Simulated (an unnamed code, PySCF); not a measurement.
# How long does CCSD(T) take for C4H4FN?

C4H4FN (SMILES CC(C#N)=CF) has 10 atoms, and is taken here as neutral and with spin multiplicity 1. A run at the CCSD(T)/def2-SVP level (104 basis functions) finished in 9.0 s in the unnamed code, on 2 threads of an Intel Xeon Platinum 8488C (Sapphire Rapids).

Neighbour distances: C–F 1.33 Å, C–N 1.15 Å, C–C 1.33 to 1.50 Å, C–H 1.08 to 1.09 Å. TDDFT calculations with polarisability, computed with PySCF 2.14.0 (with in-house routines). Settings: density fitting. Hardware for each run: 1 thread of an Arm Neoverse V2.
- BP86 (6-31G*, 92 functions; 6 singlets and 2 triplets): lowest singlet excitation 6.20 eV, HOMO–LUMO gap 4.55 eV
- PBE0 (def2-SVPD, 155 functions; 6 singlets and 2 triplets): lowest singlet excitation 6.29 eV, HOMO–LUMO gap 6.60 eV

Another geometry was used too. Neighbour distances: C–F 1.33 Å, C–N 1.16 Å, C–C 1.34 to 1.51 Å, C–H 1.09 to 1.10 Å. Single points, computed with the unnamed code. Hardware for each run: 2 threads of an Intel Xeon Platinum 8488C (Sapphire Rapids).
- MP2 (def2-TZVPP, 242 functions; 6 frozen orbitals): 5.4 s; energy −308.84465 hartree, correlation energy −1.07069 hartree
- CCSD(T) (def2-SVP, 104 functions; 6 frozen orbitals): 9.0 s; energy −308.34264 hartree, correlation energy −0.92995 hartree

No ratio is drawn from the two times, since the runs differ in settings.

Neighbour distances: C–F 1.33 Å, C–N 1.15 Å, C–C 1.33 to 1.50 Å, C–H 1.08 to 1.09 Å. Single point, computed with the unnamed code. Settings: def2-SVP (104 functions); no search from other starts. r²SCAN-D4 took 1.1 s on 2 threads of an Intel Xeon Platinum 8488C (Sapphire Rapids). Result: energy −308.98017 hartree.

The CCSD(T)/def2-SVP run was launched with `dft run input.yaml --threads 2 --pin off --max-ram 4350MiB --events-out events.jsonl --progress --plain --runs-dir runs`.

Times are wall-clock times, each measured once on a host shared with other jobs, which makes it rough. The times of the unnamed code are those of a development build of December 2026. Unless noted, its times include a search for a lower state from other starts. Results belong to these settings; their convergence is not shown here.
